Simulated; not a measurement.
# How long does CCSD(T) take for C6H5N?

C6H5N (SMILES C#Cc1ccc[nH]1) has 12 atoms, and is taken here as neutral and with spin multiplicity 1. A run at the CCSD(T)/def2-SVP level (123 basis functions) needed 23 s, on 2 threads of an Intel Xeon at 2.7 GHz. Every run below took under a minute.

Neighbour distances: C–N 1.36 to 1.37 Å, C–C 1.20 to 1.41 Å, N–H 1.00 Å, C–H 1.06 to 1.08 Å. Single points, computed with an electronic-structure code. Each run used 4 threads of an Arm Neoverse V1.

| Method | Basis | Energy (hartree) | Wall time | Notes |
| --- | --- | --- | --- | --- |
| LDA | def2-TZVPP | −283.86231 | 1.7 s |  |
| PBE-D4 | def2-TZVPP | −286.07916 | 2.8 s |  |
| r²SCAN-D4 | def2-TZVPP | −286.26525 | 5.4 s |  |
| B3LYP-D4 | def2-TZVPP | −286.45217 | 3.6 s |  |
| PBE0-D4 | def2-SVP (123 functions) | −285.78650 | 1.2 s |  |
| ωB97M-V | def2-TZVPP | −286.32181 | 11 s |  |
| B2PLYP | def2-TZVPP | −286.18588 | 8.6 s | 7 frozen orbitals |

With matching settings and hardware, r²SCAN-D4/def2-TZVPP took about 2.0 times as long as PBE-D4/def2-TZVPP, ωB97M-V/def2-TZVPP about 4.0 times and B2PLYP/def2-TZVPP about 3.1 times. No ratio to PBE-D4/def2-TZVPP is drawn for PBE0-D4/def2-SVP, since the runs differ in settings.

Another geometry was used too. Neighbour distances: C–N 1.36 to 1.38 Å, C–C 1.22 to 1.42 Å, N–H 1.01 Å, C–H 1.07 to 1.09 Å. Single points, computed with an electronic-structure code. Each run used 2 threads of an Intel Xeon at 2.7 GHz.

| Method | Basis | Energy (hartree) | Correlation energy (hartree) | Wall time | Notes |
| --- | --- | --- | --- | --- | --- |
| MP2 | def2-TZVPP | −285.72968 | −1.13912 | 15 s | 7 frozen orbitals |
| CCSD(T) | def2-SVP (123 functions) | −285.29148 | −1.01467 | 23 s | 7 frozen orbitals |

No cost ratio is given, since the runs differ in settings.

The CCSD(T)/def2-SVP run was launched with `dft run input.yaml --threads 2 --pin off --max-ram 4350MiB --events-out events.jsonl --progress --plain --runs-dir runs`.

Each time is the wall time of a single run on a host shared with other jobs, which makes it rough. The program was a development build of December 2026, and later builds may differ in speed. Unless noted, its times include a search for a lower state from other starts. Results belong to these settings; their convergence is not shown here.
